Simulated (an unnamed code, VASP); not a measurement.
# Al3As2N: results and run times by method

The system is a crystal of composition Al3As2N. A run at the HSE06 level (6 atoms, 4×4×4 k mesh) took 75 min in VASP, with 1 MPI rank on an AMD EPYC (Zen 3).

Cell: 6 atoms, space group Imm2, edges of 6.443 Å, angles of 146.7°, 58.9° and 132.9°, 17.78 Å³ per atom. Single points with forces and stress, computed with VASP 6.6.1. Settings: no spin polarisation.

| Method | Basis | k mesh | Gap (eV) | Pressure (GPa) | Largest force (eV/Å) | Wall time | Hardware | Notes |
| --- | --- | --- | --- | --- | --- | --- | --- | --- |
| PBE | PAW (Al, As, N), 520 eV | 8×8×8 | none | 2.5 | 0.195 | 2.6 min | 1 MPI rank, Intel Xeon 6975P-C (Granite Rapids) |  |
| r²SCAN | PAW (Al, As, N), 660 eV | 4×4×4 | 0.23 | 0.0 | 0.013 | 5.8 min | 1 MPI rank, AMD EPYC (Zen 5) |  |
| HSE06 | PAW (Al, As, N), 520 eV | 4×4×4 | 0.53 | −0.2 | 0.053 | 75 min | 1 MPI rank, AMD EPYC (Zen 3) | PRECFOCK = Fast |

No ratio to PBE is drawn for r²SCAN or HSE06, since the runs differ in hardware and settings. The times of r²SCAN and HSE06 include a first step with PBE, which took 81 s and 1.8 min.

Starting cell: 6 atoms, space group Imm2, edges of 6.496 Å, angles of 146.7°, 58.9° and 133°, 18.21 Å³ per atom. Relaxation of cell and atoms, computed with the unnamed code. Settings: plane waves to 500 eV with PAW; an 8×8×8 k mesh; no spin polarisation; r²SCAN. Result: relaxed volume 17.78 Å³/atom, gap 0.24 eV.

Each step of the HSE06 run was launched with `mpirun -np 1 vasp_std > vasp.out`.

Each time is the wall time of a single run on a shared host, where other jobs can slow it. The unnamed code was a development build of December 2026. Gaps are read on the k mesh, which can miss the band edges. Results belong to these settings; their convergence is not shown here.
